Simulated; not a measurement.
# Al36GeN34 at 3 levels of theory: results, times and hardware

The system is a supercell of composition Al36GeN34. A run at the HSE06 level (71 atoms, 1×1×1 shifted k mesh) needed 92 s, on 8 threads of an Arm Neoverse V2, building on an earlier run. Every run below took under five minutes.

Cell: 71 atoms, edges of 9.389, 9.389 and 10.035 Å, angles of 90°, 90° and 120°, 10.79 Å³ per atom. Single points with forces, run with an electronic-structure code. Settings: no spin polarisation. Each run used 8 threads of an Arm Neoverse V2.

| Method | Basis | k mesh | Gap (eV) | Largest force (eV/Å) | Wall time | Notes |
| --- | --- | --- | --- | --- | --- | --- |
| PBE | PAW (an earlier set), 420 eV | 2×2×2 shifted | 1.38 | 0.150 | 24 s | started from an earlier run; also populations and analysis of states |
| r²SCAN | PAW (an earlier set), 500 eV | 1×1×1 shifted | 1.82 | 0.251 | 11 s |  |
| HSE06 | PAW (an earlier set), 420 eV | 1×1×1 shifted | 2.38 | 0.312 | 92 s | started from an earlier run; also populations and analysis of states |

No ratio to PBE is drawn for r²SCAN or HSE06, since the runs differ in settings.

The HSE06 run was launched with `dft run input.yaml --threads 8 --pin off --max-ram 19783MiB --backend cpu --events-out ev --progress --plain --runs-dir out`.

Each time is the wall time of a single run on a host shared with other jobs, which makes it rough. The program was a development build of December 2026, and later builds may differ in speed. Gaps lie between the cell's highest filled and lowest empty level on the k mesh. The 1×1×1 mesh is coarse, and a denser one would cost more. Results belong to these settings; their convergence is not shown here.
